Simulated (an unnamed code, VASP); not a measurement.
# YSeF: PBEsol and r²SCAN

The system is a crystal of composition YSeF. A relaxation of cell and atoms at the r²SCAN+rVV10 level (6 atoms, 6×6×4 k mesh) took 2.6 min in the unnamed code, on 2 threads of an Arm Neoverse V1.

Starting cell: 6 atoms, space group Pmmn, edges of 4.013, 4.128 and 8.852 Å, angles of 90°, 24.44 Å³ per atom. Relaxation of cell and atoms, computed with the unnamed code. Settings: plane waves to 500 eV with PAW; a 6×6×4 k mesh; no spin polarisation. r²SCAN+rVV10 took 2.6 min on 2 threads of an Arm Neoverse V1. Result: relaxed volume 24.62 Å³/atom, gap 2.06 eV.

The cell is the same as at the start above. Single point with forces, stress and fields on a grid, run with VASP 6.6.1. Settings: plane waves to 600 eV with PAW (F, Se, Y_sv); a 6×6×4 k mesh; no spin polarisation; PBEsol with 1 MPI rank on an Intel Xeon. Result: gap 1.63 eV, pressure 0.0 GPa, largest force 0.018 eV/Å.

The r²SCAN+rVV10 run was launched with `dft run input.yaml --threads 2 --pin off --max-ram 2211MiB --backend cpu --events-out ev --progress --plain --runs-dir out`.

Times are wall-clock times, each measured once on a shared host, where other jobs can slow it. The times of the unnamed code are those of a development build of December 2026. Gaps are read on the k mesh, which can miss the band edges. Results belong to these settings; their convergence is not shown here.
